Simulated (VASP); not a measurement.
# Timings for BaTiO3: PBE, r²SCAN and more

The system is a crystal of composition BaTiO3. A run at the r²SCAN level (5 atoms, 6×6×4 k mesh) took 3.6 min in VASP, with 1 MPI rank on an Intel Xeon.

Cell: 5 atoms, space group P4/mmm, edges of 4.112, 4.112 and 5.036 Å, angles of 90°, 17.03 Å³ per atom. Single points with forces and stress, computed with VASP 6.6.1.

| Method | Basis | k mesh | Gap (eV) | Pressure (GPa) | Net moment (μB) | Wall time | Hardware | Notes |
| --- | --- | --- | --- | --- | --- | --- | --- | --- |
| PBE | PAW (Ba_sv, O, Ti_sv), 520 eV | 4×4×4 | none | 0.2 | 0.53 | 4.8 min | 1 MPI rank, Intel Xeon Platinum 8488C (Sapphire Rapids) | spin-polarised; also populations |
| PBEsol | PAW (Ba_sv, O, Ti_sv), 520 eV | 6×6×4 | none | −4.5 | – | 74 s | 1 MPI rank, AMD EPYC 7R13 (Zen 3) | no spin polarisation; also fields on a grid |
| r²SCAN | PAW (Ba_sv, O, Ti_sv), 660 eV | 6×6×4 | none | −2.1 | – | 3.6 min | 1 MPI rank, Intel Xeon | no spin polarisation |

No ratio to PBE is drawn for r²SCAN, since the runs differ in hardware and settings. The time of r²SCAN includes a first step with PBE, which took 65 s.

Each step of the r²SCAN run was launched with `mpirun -np 1 vasp_std > vasp.out`.

Each time is the wall time of a single run on a host shared with other jobs, which makes it rough. The results hold for the settings shown, and need not be converged.
